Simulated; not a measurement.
# What PBE and MP2 cost for CH4Cl2SSn

CH4Cl2SSn (SMILES C[S][SnH]([Cl])[Cl]) has 9 atoms, and is taken here as neutral and with spin multiplicity 1. A geometry optimisation at the MP2/def2-SVP level (114 basis functions) finished in 82 s, on 1 thread of an Intel Xeon Platinum 8375C (Ice Lake).

Neighbour distances at the start include: Sn–Cl 2.37 Å, Sn–S 2.41 Å, C–S 1.84 Å, Sn–H 1.72 Å. Geometry optimisations, run with an electronic-structure code. Settings: def2-SVP (114 functions); core potential. Each run used 1 thread of an Intel Xeon Platinum 8375C (Ice Lake).

| Method | Energy (hartree) | Correlation energy (hartree) | Dipole (D) | Wall time |
| --- | --- | --- | --- | --- |
| PBE-D4 | −1572.46131 | – | 1.44 | 19 s |
| PBE0-D4 | −1572.58987 | – | 1.45 | 51 s |
| MP2 | −1570.38273 | −0.64237 | – | 82 s |

No ratio to PBE-D4 is drawn for PBE0-D4 or MP2, because of possibly different numbers of steps.

The MP2 run was launched with `dft run input.yaml --threads 1 --pin off --max-ram 2560MiB --backend cpu --events-out ev --progress --plain --runs-dir out`.

Times are wall-clock times, each measured once on a shared host, where other jobs can slow it. The times of the program are those of a development build of December 2026. Unless noted, its times include a search for a lower state from other starts. Results belong to these settings; their convergence is not shown here.
